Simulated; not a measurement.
# The cost of calculations on Sc2As3Se3

The system is a crystal of composition Sc2As3Se3. A run at the r²SCAN level (8 atoms, 8×8×2 k mesh) finished in 35 s, on 1 thread of an Intel Xeon 6975P-C (Granite Rapids).

Cell: 8 atoms, space group P-4m2, edges of 3.709, 3.709 and 15.320 Å, angles of 90°, 26.34 Å³ per atom. Single points with forces and stress, run with an electronic-structure code. Settings: no spin polarisation. Hardware for each run: 1 thread of an Intel Xeon 6975P-C (Granite Rapids).
- PBE (plane waves to 420 eV with PAW; 6×6×2 mesh): 11 s; no gap, pressure 0.1 GPa, largest force 0.017 eV/Å
- r²SCAN (plane waves to 500 eV with PAW; 8×8×2 mesh): 35 s; no gap, pressure −1.1 GPa, largest force 0.041 eV/Å

No cost ratio is given, since the runs differ in settings.

The r²SCAN run was launched with `dft run input.yaml --threads 1 --pin off --max-ram 2560MiB --backend cpu --events-out ev --progress --plain --runs-dir out`.

Times are wall-clock times, each measured once on a shared host, where other jobs can slow it. The times of the program are those of a development build of December 2026. Results belong to these settings; their convergence is not shown here.
